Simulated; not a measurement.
# CH4BMgN: results and run times by method

CH4BMgN has 8 atoms, and is taken here as neutral and with spin multiplicity 1. A run at the CCSD(T)/def2-TZVPP level (181 basis functions) needed 49 s, on 2 threads of an AMD EPYC 7B13 (Zen 3). Every run below took under a minute.

Neighbour distances include: Mg–N 2.18 Å, Mg–B 2.06 Å, B–C 1.33 Å, N–H 1.02 Å. Single points, run with an electronic-structure code. Settings: def2-TZVPP (181 functions). Each run used 2 threads of an AMD EPYC 7B13 (Zen 3).
- PBE-D4: 2.0 s; energy −319.83423 hartree
- r²SCAN-D4: 3.8 s; energy −320.01354 hartree
- B3LYP-D4: 2.0 s; energy −320.15199 hartree
- PBE0-D4: 2.0 s; energy −319.85659 hartree, HOMO–LUMO gap 2.16 eV
- ωB97M-V: 6.5 s; energy −320.04270 hartree
- CCSD(T) (4 frozen orbitals): 49 s; energy −319.59388 hartree, correlation energy −0.75317 hartree

On like hardware and at like settings, r²SCAN-D4 took about 1.9 times as long as PBE-D4, ωB97M-V about 3.2 times and CCSD(T) about 24 times.

The CCSD(T) run was launched with `dft run in.yaml --threads 2 --pin off --events-out ev --progress --plain --max-ram 4352MiB`.

Each time is the wall time of a single run on a shared host, where other jobs can slow it. The program was a development build of December 2026, and later builds may differ in speed. Unless noted, its times include a search for a lower state from other starts. The results hold for the settings shown, and need not be converged.
